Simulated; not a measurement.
# How long does PBE0 take for KGeHS2?

KGeHS2 has 5 atoms, and is taken here as neutral and with spin multiplicity 3, which need not be its ground state. A run at the PBE0/def2-TZVPD level (191 basis functions) took 53 s, on 2 threads of an Arm Neoverse V1.

Neighbour distances: K–Ge 3.39 Å, Ge–S 2.11 Å, K–S 3.06 Å, Ge–H 1.55 Å. Single point, run with an electronic-structure code. Settings: def2-TZVPD (191 functions); unrestricted. PBE0 took 53 s on 2 threads of an Arm Neoverse V1. Result: energy −3473.24654 hartree.

Another geometry was used too. Neighbour distances: K–Ge 3.35 Å, Ge–S 2.10 Å, K–S 3.01 to 3.02 Å, Ge–H 1.55 Å. Single point, run with an electronic-structure code. Settings: def2-SVP (97 functions); unrestricted; no search from other starts. r²SCAN-D4 took 5.4 s on 2 threads of an Arm Neoverse V1. Result: energy −3473.25703 hartree.

The PBE0/def2-TZVPD run was launched with `dft run input.yaml --threads 2 --pin off --max-ram 4350MiB --events-out events.jsonl --progress --plain --runs-dir runs`.

Times are wall-clock times, each measured once on a host shared with other jobs, which makes it rough. The times of the program are those of a development build of December 2026. Unless noted, its times include a search for a lower state from other starts. The results hold for the settings shown, and need not be converged.
